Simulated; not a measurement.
# What PBE0 and CCSD(T) cost for C2H3BSi

C2H3BSi has 7 atoms, and is taken here as neutral and with spin multiplicity 1. A run at the CCSD(T)/def2-TZVP level (148 basis functions) needed 30 s, on 1 thread of an AMD EPYC 7R43 (Zen 3). Every run below took under a minute.

Neighbour distances include: Si–C 1.83 to 1.97 Å, B–Si 2.43 Å, C–C 1.32 Å, B–C 1.47 Å. Single points, computed with an electronic-structure code. Hardware for each run: 1 thread of an AMD EPYC 7R43 (Zen 3).

| Method | Basis | Energy (hartree) | Correlation energy (hartree) | HOMO–LUMO gap (eV) | Dipole (D) | Wall time | Notes |
| --- | --- | --- | --- | --- | --- | --- | --- |
| PBE0 | def2-TZVPD (181 functions) | −392.06246 | – | 5.08 | 2.14 | 8.7 s | also forces |
| CCSD(T) | def2-TZVP (148 functions) | −391.61689 | −0.56457 | – | – | 30 s | 8 frozen orbitals |

No ratio is drawn from the two times, since the runs differ in settings.

The CCSD(T)/def2-TZVP run was launched with `dft run input.yaml --threads 1 --pin off --max-ram 2610MiB --events-out events.jsonl --progress --plain --runs-dir runs`.

Each time is the wall time of a single run on a shared host, where other jobs can slow it. The program was a development build of December 2026, and later builds may differ in speed. Unless noted, its times include a search for a lower state from other starts. Results belong to these settings; their convergence is not shown here.
